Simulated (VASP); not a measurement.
# How long does r²SCAN take for CaSc2OsO6?

The system is a crystal of composition CaSc2OsO6. A run at the r²SCAN level (10 atoms, 8×8×8 k mesh) took 29 min in VASP, with 1 MPI rank on an Intel Xeon Platinum 8375C (Ice Lake).

Cell: 10 atoms, space group Fm-3m, edges of 5.479 Å, angles of 60°, 11.63 Å³ per atom. Single points with forces and stress, computed with VASP 6.6.1. Settings: no spin polarisation.
- PBEsol (plane waves to 600 eV with PAW (Ca_sv, O, Os, Sc_sv); 4×4×4 mesh; also fields on a grid): 78 s with 1 MPI rank on an Intel Xeon Platinum 8488C (Sapphire Rapids); no gap, pressure 24.5 GPa, largest force 3.279 eV/Å
- r²SCAN (plane waves to 520 eV with PAW (Ca_sv, O, Os, Sc_sv); 8×8×8 mesh): 29 min with 1 MPI rank on an Intel Xeon Platinum 8375C (Ice Lake); no gap, pressure 27.2 GPa, largest force 3.259 eV/Å

No cost ratio is given, since the runs differ in hardware and settings. The forces show that the atoms are well away from equilibrium. The time of r²SCAN includes a first step with PBE, which took 6.7 min.

Each step of the r²SCAN run was launched with `mpirun -np 1 vasp_std > vasp.out`.

Each time is the wall time of a single run on a host shared with other jobs, which makes it rough. Results belong to these settings; their convergence is not shown here.
